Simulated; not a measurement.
# The cost of calculations on CaAl47N47

The system is a supercell of composition CaAl47N47 with a charge of +1 per cell. A run at the HSE06 level (95 atoms, 1×1×1 shifted k mesh) finished in 16 min, on 7 threads of an Arm Neoverse V2.

Cell: 95 atoms, edges of 9.341, 10.787 and 9.967 Å, angles of 90°, 10.57 Å³ per atom. Single point with forces, populations and analysis of states, computed with an electronic-structure code. Settings: plane waves to 420 eV with PAW; a 1×1×1 shifted k mesh; spin-polarised; symmetry off. HSE06 took 16 min on 7 threads of an Arm Neoverse V2. Result: gap 2.13 eV, largest force 0.243 eV/Å, net moment 1.00 μB.

Starting cell: 95 atoms, edges of 9.341, 10.787 and 9.967 Å, angles of 90°, 10.57 Å³ per atom. Its atoms' positions may differ from those above. Relaxation of the atoms, run with an electronic-structure code. Further output: populations. Settings: plane waves to 420 eV with PAW; a 1×1×1 shifted k mesh; spin-polarised; symmetry off. PBEsol took 2.6 min on 7 threads of an Arm Neoverse V2. Result: gap 1.06 eV, net moment 1.00 μB.

The HSE06 run was launched with `dft run in.yaml --threads 7 --pin off --max-ram 13300MiB --runs-dir r --events-out ev --progress --plain`.

Times are wall-clock times, each measured once on a shared host, where other jobs can slow it. The program was a development build of December 2026, and later builds may differ in speed. With spin, its times can include a search for a lower state. Gaps lie between the cell's highest filled and lowest empty level on the k mesh. The results hold for the settings shown, and need not be converged.
